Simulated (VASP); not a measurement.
# Timings for Os: PBE, r²SCAN and more

The system is a crystal of composition Os. A relaxation of cell and atoms at the r²SCAN level (1 atom, 8×8×8 k mesh) needed 92 s in VASP, with 1 MPI rank on an Intel Xeon.

Starting cell: 1 atom, space group Pm-3m, edges of 2.455 Å, angles of 90°, 14.80 Å³ per atom. Relaxations of cell and atoms, computed with VASP 6.6.1. Settings: an 8×8×8 k mesh; no spin polarisation.

| Method | Basis | Relaxed volume (Å³/atom) | Gap (eV) | Wall time | Hardware |
| --- | --- | --- | --- | --- | --- |
| PBE | PAW (Os), 600 eV | 16.69 | none | 17 s | 1 MPI rank, AMD EPYC 7R43 (Zen 3) |
| PBEsol | PAW (Os), 600 eV | 16.20 | none | 12 s | 1 MPI rank, Intel Xeon |
| r²SCAN | PAW (Os), 660 eV | 16.39 | none | 92 s | 1 MPI rank, Intel Xeon |

No ratio to PBE is drawn for r²SCAN, since the runs differ in hardware and settings. The time of r²SCAN includes a first relaxation with PBE, which took 18 s. A busy host probably lengthened the run of PBE.

Each step of the r²SCAN run was launched with `mpirun -np 1 vasp_std > vasp.out`.

Each time is the wall time of a single run on a host shared with other jobs, which makes it rough. The results hold for the settings shown, and need not be converged.
